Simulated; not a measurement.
# Timings for C3H10GaNO: r²SCAN, CCSD(T) and more

C3H10GaNO (SMILES CO[CH2][Ga]([CH3])[NH2]) has 16 atoms, and is taken here as neutral and with spin multiplicity 1. A run at the CCSD(T)/def2-SVP level (152 basis functions) took 1.9 min, on 2 threads of an Intel Xeon at 2.5 GHz (Skylake/Cascade Lake). Every run below took under five minutes.

Neighbour distances include: Ga–N 1.82 Å, Ga–C 1.97 to 2.00 Å, C–O 1.39 to 1.41 Å, N–H 1.01 Å. Single points, run with an electronic-structure code. Hardware for each run: 2 threads of an Intel Xeon at 2.5 GHz (Skylake/Cascade Lake).

| Method | Basis | Energy (hartree) | Correlation energy (hartree) | Wall time | Notes |
| --- | --- | --- | --- | --- | --- |
| MP2 | def2-TZVPP (343 functions) | −2173.30025 | −1.21774 | 34 s | 14 frozen orbitals |
| CCSD(T) | def2-SVP (152 functions) | −2172.63131 | −1.08777 | 1.9 min | 14 frozen orbitals |

No ratio is drawn from the two times, since the runs differ in settings.

Another geometry was used too. Neighbour distances include: Ga–N 1.83 Å, Ga–C 2.04 to 2.08 Å, C–O 1.39 to 1.42 Å, N–H 1.01 Å. Single point, computed with an electronic-structure code. Settings: def2-SVP (152 functions); no search from other starts. r²SCAN-D4 took 6.0 s on 2 threads of an Intel Xeon at 2.5 GHz (Skylake/Cascade Lake). Result: energy −2174.57558 hartree, HOMO–LUMO gap 4.60 eV.

The CCSD(T)/def2-SVP run was launched with `dft run input.yaml --threads 2 --pin off --max-ram 5220MiB --events-out events.jsonl --progress --plain --runs-dir runs`.

Each time is the wall time of a single run on a host shared with other jobs, which makes it rough. The times of the program are those of a development build of December 2026. Unless noted, its times include a search for a lower state from other starts. The results hold for the settings shown, and need not be converged.
